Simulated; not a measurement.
CH5BClFSi2 at 11 levels of theory: results, times and hardware

CH5BClFSi2 has 11 atoms, and is taken here as neutral and with spin multiplicity 1. A run at the CCSD(T)/def2-TZVPP level (289 basis functions) finished in 3.7 min, on 4 threads of a virtual AMD Turin.

Neighbour distances include: C–Cl 1.90 Å, B–Cl 2.05 Å, Si–C 1.86 Å, B–Si 1.99 to 2.00 Å. Single points, computed with an electronic-structure code. Each one ran with 4 threads of a virtual AMD Turin.

Method     Basis                       Energy (hartree)  Correlation energy (hartree)  HOMO–LUMO gap (eV)  Dipole (D)  Wall time  Notes
BLYP-D4    def2-TZVPP (289 functions)  −1204.96696       –                             3.79                –           2.7 s
revPBE-D4  def2-TZVPP (289 functions)  −1204.77507       –                             3.81                –           2.9 s
B97M-V     def2-TZVPP (289 functions)  −1204.70798       –                             4.33                –           8.5 s
r²SCAN-D4  def2-TZVPP (289 functions)  −1204.83489       –                             4.23                1.21        5.5 s      also forces
HSE06-D4   def2-TZVPP (289 functions)  −1204.40335       –                             5.10                –           6.0 s
PBE0-D4    def2-TZVPP (289 functions)  −1204.43282       –                             5.87                –           4.5 s
ωB97X-V    def2-TZVPP (289 functions)  −1204.78418       –                             10.32               –           11 s
PBE-QIDH   def2-TZVPP (289 functions)  −1204.13984       –                             –                   –           8.5 s      18 frozen orbitals
MP2        def2-QZVPP (531 functions)  −1203.31344       −1.02586                      –                   –           30 s       18 frozen orbitals
RPA@PBE    def2-TZVPP (289 functions)  −1203.76698       −1.60222                      –                   –           5.0 s      18 frozen orbitals
CCSD(T)    def2-TZVPP (289 functions)  −1203.30128       −1.05087                      –                   –           3.7 min    18 frozen orbitals

With matching settings and hardware, PBE-QIDH/def2-TZVPP took about 3.2 times as long as BLYP-D4/def2-TZVPP, RPA@PBE/def2-TZVPP about 1.9 times and CCSD(T)/def2-TZVPP about 83 times. No ratio to BLYP-D4/def2-TZVPP is drawn for r²SCAN-D4/def2-TZVPP or MP2/def2-QZVPP, since the runs differ in settings.

Each time is the wall time of a single run on a shared host, where other jobs can slow it. The program was a development build of December 2026, and later builds may differ in speed. Unless noted, its times include a search for a lower state from other starts. Results belong to these settings; their convergence is not shown here.
